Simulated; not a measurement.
# How long does r²SCAN take for Be2CdS3?

The system is a crystal of composition Be2CdS3. A run at the r²SCAN level (12 atoms, 4×4×4 k mesh) finished in 46 s, on 1 thread of an Arm Neoverse V1. Every run below took under five minutes.

Cell: 12 atoms, space group Cmc2_1, edges of 6.376, 6.376 and 5.973 Å, angles of 90°, 90° and 60.1°, 17.54 Å³ per atom. Single points, run with an electronic-structure code. Settings: a 4×4×4 k mesh; no spin polarisation. Each run used 1 thread of an Arm Neoverse V1.

| Method | Basis | Gap (eV) | Pressure (GPa) | Largest force (eV/Å) | Wall time | Notes |
| --- | --- | --- | --- | --- | --- | --- |
| PBE | PAW, 420 eV | 3.08 | – | – | 76 s | started from an earlier run; also bands on a path |
| r²SCAN | PAW, 500 eV | 3.58 | −0.9 | 0.078 | 46 s | also forces and stress |

No ratio is drawn from the two times, since the runs differ in settings.

The r²SCAN run was launched with `dft run input.yaml --threads 1 --pin off --max-ram 2560MiB --backend cpu --events-out ev --progress --plain --runs-dir out`.

Times are wall-clock times, each measured once on a host shared with other jobs, which makes it rough. The times of the program are those of a development build of December 2026. Gaps are read on the k mesh, which can miss the band edges. The results hold for the settings shown, and need not be converged.
